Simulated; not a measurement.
# The cost of calculations on Ti14Ge2O32

The system is a supercell of composition Ti14Ge2O32. A run at the HSE06 level (48 atoms, 1×1×1 shifted k mesh) needed 26 s, on one NVIDIA H100 GPU and 4 threads of an AMD EPYC 7R13 (Zen 3).

Cell: 48 atoms, edges of 9.183, 9.183 and 5.878 Å, angles of 90°, 10.33 Å³ per atom. Single points with forces, populations and analysis of states, computed with an electronic-structure code. Settings: a 1×1×1 shifted k mesh; no spin polarisation; symmetry off. Each run used one NVIDIA H100 GPU and 4 threads of an AMD EPYC 7R13 (Zen 3).

| Method | Basis | Gap (eV) | Largest force (eV/Å) | Wall time |
| --- | --- | --- | --- | --- |
| r²SCAN | PAW, 500 eV | 2.69 | 0.229 | 7.2 s |
| HSE06 | PAW, 420 eV | 3.91 | 0.207 | 26 s |

No ratio is drawn from the two times, since the runs differ in settings.

The HSE06 run was launched with `dft run in.yaml --threads 4 --pin off --max-ram 42750MiB --runs-dir r --events-out ev --progress --plain --backend cuda --devices 0, --max-vram 37GiB`.

Times are wall-clock times, each measured once on a host shared with other jobs, which makes it rough. Other jobs may have used the GPU too. The times of the program are those of a development build of December 2026. Gaps lie between the cell's highest filled and lowest empty level on the k mesh. The 1×1×1 mesh is coarse, and a denser one would cost more. The results hold for the settings shown, and need not be converged.
